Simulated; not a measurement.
# C22H24N6Si2 at 2 levels of theory: results, times and hardware

C22H24N6Si2 (SMILES C[Si](C)(C)C#Cc1cnc(-c2cnc(-c3cnc(C#C[Si](C)(C)C)nc3)nc2)nc1) has 54 atoms, and is taken here as neutral and with spin multiplicity 3, which need not be its ground state. A run at the PBE0-D4/def2-TZVP level (1086 basis functions) needed 30 s, on one NVIDIA H100 GPU and 2 threads of an AMD EPYC 7R13 (Zen 3). Every run below took under a minute.

Neighbour distances: Si–C 1.85 to 1.88 Å, C–N 1.32 to 1.35 Å, C–C 1.23 to 1.47 Å, C–H 1.10 Å. Single points, computed with an electronic-structure code. Settings: def2-TZVP (1086 functions); unrestricted; no search from other starts; density fitting. Each one ran with one NVIDIA H100 GPU and 2 threads of an AMD EPYC 7R13 (Zen 3).
- PBE-D4 (started from an earlier run): 16 s; energy −1758.93619 hartree
- PBE0-D4: 30 s; energy −1759.04038 hartree

No cost ratio is given, since the runs differ in settings.

The PBE0-D4 run was launched with `dft run in.yaml --threads 2 --pin off --events-out ev --progress --plain --max-ram 22528MiB --backend cuda --devices 0, --max-vram 18GiB`.

Each time is the wall time of a single run on a shared host, where other jobs can slow it. Other jobs may have used the GPU too. The program was a development build of December 2026, and later builds may differ in speed. The results hold for the settings shown, and need not be converged.
